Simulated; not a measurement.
# Ga47N47Se: results and run times by method

The system is a supercell of composition Ga47N47Se. A run at the HSE06 level (95 atoms, 1×1×1 shifted k mesh) needed 2.6 min, on one NVIDIA H100 GPU and 4 threads of an AMD EPYC 7R13 (Zen 3), building on an earlier run. Every run below took under five minutes.

Cell: 95 atoms, edges of 11.150, 11.150 and 10.487 Å, angles of 90°, 90° and 120°, 11.88 Å³ per atom. Single points with forces, run with an electronic-structure code. Settings: spin-polarised; total moment held. Each run used one NVIDIA H100 GPU and 4 threads of an AMD EPYC 7R13 (Zen 3).

| Method | Basis | k mesh | Gap (eV) | Largest force (eV/Å) | Net moment (μB) | Wall time | Notes |
| --- | --- | --- | --- | --- | --- | --- | --- |
| PBE | PAW (an earlier set), 420 eV | 2×2×2 shifted | 0.01 | 0.089 | 2.00 | 39 s | started from an earlier run; also populations, field gradients and analysis of states |
| r²SCAN | PAW (an earlier set), 500 eV | 1×1×1 shifted | 0.05 | 0.480 | 2.00 | 8.8 s |  |
| HSE06 | PAW (an earlier set), 420 eV | 1×1×1 shifted | 0.67 | 0.964 | 2.00 | 2.6 min | started from an earlier run; also populations, field gradients and analysis of states |

No ratio to PBE is drawn for r²SCAN or HSE06, since the runs differ in settings.

Each time is the wall time of a single run on a host shared with other jobs, which makes it rough. Other jobs may have used the GPU too. The program was a development build of December 2026, and later builds may differ in speed. With spin, its times can include a search for a lower state. Gaps lie between the cell's highest filled and lowest empty level on the k mesh. The results hold for the settings shown, and need not be converged.
